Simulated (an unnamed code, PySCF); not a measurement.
# Timings for C4H7F2NO: r²SCAN, CCSD(T) and more

C4H7F2NO (SMILES CC(=O)NCC(F)F) has 15 atoms, and is taken here as neutral and with spin multiplicity 1. A run at the CCSD(T)/def2-SVP level (147 basis functions) took 56 s in the unnamed code, on 4 threads of an Arm Neoverse V1.

Neighbour distances include: C–F 1.35 to 1.36 Å, C–O 1.21 Å, C–N 1.37 to 1.43 Å, C–C 1.51 Å. Single points, run with the unnamed code. Hardware for each run: 4 threads of an Arm Neoverse V1.

| Method | Basis | Energy (hartree) | Correlation energy (hartree) | Wall time | Notes |
| --- | --- | --- | --- | --- | --- |
| MP2 | def2-TZVPP (346 functions) | −485.55851 | −1.59292 | 11 s | 8 frozen orbitals |
| CCSD(T) | def2-SVP (147 functions) | −484.73072 | −1.34139 | 56 s | 8 frozen orbitals |

No ratio is drawn from the two times, since the runs differ in settings.

Another geometry was used too. Neighbour distances include: C–F 1.35 to 1.36 Å, C–O 1.21 Å, C–N 1.36 to 1.44 Å, C–C 1.51 to 1.53 Å. TDDFT calculation with polarisability and fields on a grid, computed with PySCF 2.14.0 (with in-house routines). Settings: def2-SVPD (225 functions); density fitting; PBE0 (6 singlets and 2 triplets). Result: lowest singlet excitation 5.81 eV, HOMO–LUMO gap 8.01 eV.

Neighbour distances include: C–F 1.35 to 1.36 Å, C–O 1.21 Å, C–N 1.36 to 1.44 Å, C–C 1.51 to 1.53 Å. Single point, run with the unnamed code. Settings: def2-SVP (147 functions); no search from other starts. r²SCAN-D4 took 2.0 s on 4 threads of an Arm Neoverse V1. Result: energy −485.71365 hartree.

The CCSD(T)/def2-SVP run was launched with `dft run input.yaml --threads 4 --pin off --max-ram 7830MiB --events-out events.jsonl --progress --plain --runs-dir runs`.

Times are wall-clock times, each measured once on a host shared with other jobs, which makes it rough. The unnamed code was a development build of December 2026, and later builds may differ in speed. Unless noted, its times include a search for a lower state from other starts. Results belong to these settings; their convergence is not shown here.
